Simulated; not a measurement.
# How long does CCSD(T) take for CH3SSi?

CH3SSi has 6 atoms, and is taken here with a charge of −1 and with spin multiplicity 1. A run at the CCSD(T)/def2-TZVPPD level (187 basis functions) finished in 30 s, on 2 threads of an Arm Neoverse V1.

Neighbour distances: Si–S 2.27 Å, Si–C 1.75 Å, S–H 1.35 Å, C–H 1.09 Å. Single points, computed with an electronic-structure code. Settings: def2-TZVPPD (187 functions). Each run used 2 threads of an Arm Neoverse V1.
- PBE-D4: 2.0 s; energy −727.28454 hartree
- r²SCAN-D4: 4.4 s; energy −727.57168 hartree
- B3LYP-D4: 3.4 s; energy −727.70331 hartree
- PBE0-D4: 3.0 s; energy −727.34318 hartree, HOMO–LUMO gap 4.35 eV
- ωB97M-V: 10 s; energy −727.58728 hartree
- CCSD(T) (11 frozen orbitals): 30 s; energy −726.64373 hartree, correlation energy −0.54037 hartree

With matching settings and hardware, r²SCAN-D4 took about 2.2 times as long as PBE-D4, ωB97M-V about 5.0 times and CCSD(T) about 15 times.

The CCSD(T) run was launched with `dft run in.yaml --threads 2 --pin off --events-out ev --progress --plain --max-ram 4352MiB`.

Times are wall-clock times, each measured once on a shared host, where other jobs can slow it. The program was a development build of December 2026, and later builds may differ in speed. Unless noted, its times include a search for a lower state from other starts. The results hold for the settings shown, and need not be converged.
